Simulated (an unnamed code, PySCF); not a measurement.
CH2N at 5 levels of theory: results, times and hardware

CH2N has 4 atoms, and is taken here with a charge of −1 and with spin multiplicity 3, which need not be its ground state. A run at the CCSD(T)/jun-cc-pV(T+d)Z level (106 basis functions) finished in 3.5 min in PySCF, on 1 thread of an Arm Neoverse V1.

Neighbour distances: C–N 1.22 Å, N–H 1.03 Å, C–H 1.11 Å. Single points, run with PySCF 2.14.0 (with in-house routines). Settings: unrestricted. Hardware for each run: 1 thread of an Arm Neoverse V1.

Method        Basis                            Energy (hartree)  Correlation energy (hartree)  Wall time  Notes
HF            jun-cc-pV(T+d)Z (106 functions)  −93.35545         –                             0.64 s     density fitting
ωB97X-D3(BJ)  ma-def2-TZVP (82 functions)      −93.97278         –                             1.8 s      density fitting
MP2           jun-cc-pV(T+d)Z (106 functions)  −93.70874         −0.35321                      4.0 s      2 frozen orbitals
CCSD(T)       jun-cc-pV(T+d)Z (106 functions)  −93.74353         −0.38800                      3.5 min    2 frozen orbitals

On like hardware and at like settings, CCSD(T)/jun-cc-pV(T+d)Z took about 52 times as long as MP2/jun-cc-pV(T+d)Z. The highest filled level lies above zero in at least one run, where the extra charge is then held only by the finite basis. MP2/jun-cc-pV(T+d)Z gives 91 % of the correlation energy of CCSD(T)/jun-cc-pV(T+d)Z. The T1 diagnostic reaches 0.083, so coupled cluster is less dependable here than usual.

Another geometry was used too. Neighbour distances: C–N 1.33 Å, N–H 1.05 Å, C–H 1.20 Å. Single point, computed with the unnamed code. Settings: def2-SVPD (56 functions); unrestricted; no search from other starts; r²SCAN-D4. Result: energy −93.77253 hartree.

A busy host probably lengthened the run of r²SCAN-D4.

The r²SCAN-D4/def2-SVPD run was launched with:
    dft run input.yaml --threads 1 --pin off --max-ram 2610MiB --events-out events.jsonl --progress --plain --runs-dir runs

Times are wall-clock times, each measured once on a shared host, where other jobs can slow it. The results hold for the settings shown, and need not be converged.
